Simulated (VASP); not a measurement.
# What PBE and PBE0 cost for MnAs

The system is a crystal of composition MnAs. A run at the PBE0 level (2 atoms, 4×4×4 k mesh) needed 12 min in VASP, with 1 MPI rank on an AMD EPYC (Zen 4).

Cell: 2 atoms, space group Pm-3m, edges of 3.362 Å, angles of 90°, 18.99 Å³ per atom. Single points with populations, computed with VASP 6.6.1. Settings: spin-polarised.
- PBE (plane waves to 520 eV with PAW (As, Mn_pv); 8×8×8 mesh; also fields on a grid): 55 s with 1 MPI rank on an Intel Xeon Platinum 8488C (Sapphire Rapids); no gap, pressure −10.2 GPa, net moment 3.68 μB
- r²SCAN (plane waves to 520 eV with PAW (As, Mn_pv); 8×8×8 mesh): 2.6 min with 1 MPI rank on an Intel Xeon Platinum 8488C (Sapphire Rapids); no gap, pressure −7.2 GPa, net moment 3.94 μB
- PBE0 (plane waves to 400 eV with PAW (As, Mn_pv); 4×4×4 mesh): 12 min with 1 MPI rank on an AMD EPYC (Zen 4); no gap, pressure −5.3 GPa, net moment 4.01 μB

No ratio to PBE is drawn for r²SCAN or PBE0, since the runs differ in hardware or settings. The time of PBE0 includes a first step with PBE, which took 11 s.

The starting cell is the same as above. Relaxations of cell and atoms, computed with VASP 6.6.1. Further output: populations. Settings: plane waves to 600 eV with PAW (As, Mn_pv); an 8×8×8 k mesh; spin-polarised. Each run used 1 MPI rank on an Intel Xeon Platinum 8488C (Sapphire Rapids).
- PBE: 12 min; relaxed volume 12.62 Å³/atom, no gap, net moment 0.00 μB
- r²SCAN: 4.4 min; relaxed volume 16.61 Å³/atom, no gap, net moment 3.71 μB

No ratio is drawn from the two times, since the runs differ in settings.

Each step of the PBE0 run was launched with `mpirun -np 1 vasp_std > vasp.out`.

Each time is the wall time of a single run on a shared host, where other jobs can slow it. The 4×4×4 mesh is coarse, and a denser one would cost more. Some runs may not have reached the lowest state. The results hold for the settings shown, and need not be converged.
